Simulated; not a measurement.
# What r²SCAN and CCSD(T) cost for CH2MgNNa

CH2MgNNa (SMILES C=[N][Mg][Na]) has 6 atoms, and is taken here as neutral and with spin multiplicity 1. A run at the CCSD(T)/def2-TZVPP level (154 basis functions) finished in 1.7 min, on 1 thread of an Arm Neoverse V2.

Neighbour distances: Na–Mg 2.68 Å, Mg–N 1.91 Å, C–N 1.23 Å, C–H 1.12 Å. Single points, run with an electronic-structure code. Each one ran with 1 thread of an Arm Neoverse V2.

| Method | Basis | Energy (hartree) | Wall time | Notes |
| --- | --- | --- | --- | --- |
| r²SCAN-D4 | def2-SVP (71 functions) | −456.09299 | 2.3 s | no search from other starts |
| HF | STO-3G (30 functions) | −449.10701 | 0.12 s |  |

No ratio is drawn from the two times, since the runs differ in settings.

Another geometry was used too. Neighbour distances: Na–Mg 2.98 Å, Mg–N 1.92 Å, C–N 1.25 Å, C–H 1.12 Å. Single point, computed with an electronic-structure code. Settings: def2-TZVPP (154 functions). CCSD(T) (4 frozen orbitals) took 1.7 min on 1 thread of an Arm Neoverse V2. Result: energy −455.74772 hartree, correlation energy −0.78039 hartree.

The CCSD(T)/def2-TZVPP run was launched with `dft run input.yaml --threads 1 --pin off --max-ram 2610MiB --events-out events.jsonl --progress --plain --runs-dir runs`.

Each time is the wall time of a single run on a host shared with other jobs, which makes it rough. The program was a development build of December 2026, and later builds may differ in speed. Unless noted, its times include a search for a lower state from other starts. The results hold for the settings shown, and need not be converged.
